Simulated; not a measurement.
What r²SCAN and CCSD(T) cost for C4H10AlCl

C4H10AlCl (SMILES CC[CH2][Al]([CH3])[Cl]) has 16 atoms, and is taken here as neutral and with spin multiplicity 1. A run at the CCSD(T)/def2-SVP level (142 basis functions) needed 19 s, on 2 threads of an Intel Xeon Platinum 8488C (Sapphire Rapids). Every run below took under a minute.

Neighbour distances: Al–Cl 2.14 Å, Al–C 1.96 to 1.97 Å, C–C 1.53 to 1.54 Å, C–H 1.10 Å. Single points, run with an electronic-structure code. Hardware for each run: 2 threads of an Intel Xeon Platinum 8488C (Sapphire Rapids).

Method   Basis                       Energy (hartree)  Correlation energy (hartree)  HOMO–LUMO gap (eV)  Dipole (D)  Wall time  Notes
PBE0     def2-SVPD (211 functions)   −860.38203        –                             6.87                2.54        7.8 s      also forces
MP2      def2-TZVPP (348 functions)  −859.85461        −0.97323                      –                   –           10 s       14 frozen orbitals
CCSD(T)  def2-SVP (142 functions)    −859.34185        −0.87212                      –                   –           19 s       14 frozen orbitals

No ratio to PBE0/def2-SVPD is drawn for MP2/def2-TZVPP or CCSD(T)/def2-SVP, since the runs differ in settings.

Another geometry was used too. Neighbour distances: Al–Cl 2.04 Å, Al–C 1.99 to 2.01 Å, C–C 1.52 to 1.54 Å, C–H 1.09 to 1.10 Å. Single point, computed with an electronic-structure code. Settings: def2-SVP (142 functions); no search from other starts. r²SCAN-D4 took 1.9 s on 2 threads of an Intel Xeon Platinum 8488C (Sapphire Rapids). Result: energy −860.66596 hartree.

The CCSD(T)/def2-SVP run was launched with:
    dft run input.yaml --threads 2 --pin off --max-ram 4350MiB --events-out events.jsonl --progress --plain --runs-dir runs

Times are wall-clock times, each measured once on a shared host, where other jobs can slow it. The times of the program are those of a development build of December 2026. Unless noted, its times include a search for a lower state from other starts. Results belong to these settings; their convergence is not shown here.
